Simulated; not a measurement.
How long does HSE06 take for PI2?

The system is a periodic cell of composition PI2. A run at the HSE06 level (6 atoms, 4×2×2 k mesh) finished in 50 s, on 4 threads of an AMD EPYC 9R45 (Zen 5).

Cell: 6 atoms, space group P-1, edges of 4.454, 7.063 and 7.369 Å, angles of 80.8°, 74.1° and 81.9°, 36.49 Å³ per atom. Single points with forces, stress and bands on a path, computed with an electronic-structure code. Settings: no spin polarisation. Each one ran with 4 threads of an AMD EPYC 9R45 (Zen 5).

Method  Basis        k mesh  Gap (eV)  Pressure (GPa)  Largest force (eV/Å)  Wall time  Notes
PBE     PAW, 420 eV  6×4×4   1.58      1.4             0.175                 4.1 s
r²SCAN  PAW, 500 eV  6×4×4   1.82      0.7             0.053                 6.4 s
HSE06   PAW, 420 eV  4×2×2   2.44      0.5             0.302                 50 s
PBE0    PAW, 420 eV  4×2×2   3.15      0.4             0.320                 55 s       also fields on a grid

No ratio to PBE is drawn for r²SCAN, HSE06 or PBE0, since the runs differ in settings.

Starting cell: 6 atoms, space group P-1, edges of 4.690, 7.333 and 7.494 Å, angles of 80.4°, 73.9° and 80.5°, 40.37 Å³ per atom. Relaxations of cell and atoms, computed with an electronic-structure code. Settings: a 6×4×4 k mesh; no spin polarisation.

Method  Basis        Relaxed volume (Å³/atom)  Gap (eV)  Wall time  Hardware
PBE     PAW, 420 eV  46.11                     1.91      10 min     1 thread, Intel Xeon at 2.5 GHz (Skylake/Cascade Lake)
r²SCAN  PAW, 500 eV  40.35                     2.00      1.7 min    4 threads, Arm Neoverse V1

No cost ratio is given, since the runs differ in hardware and settings.

The HSE06 run was launched with:
    dft run input.yaml --threads 4 --pin off --max-ram 5529MiB --backend cpu --events-out ev --progress --plain --runs-dir out

Each time is the wall time of a single run on a shared host, where other jobs can slow it. The times of the program are those of a development build of December 2026. Gaps are read on the k mesh, which can miss the band edges. The results hold for the settings shown, and need not be converged.
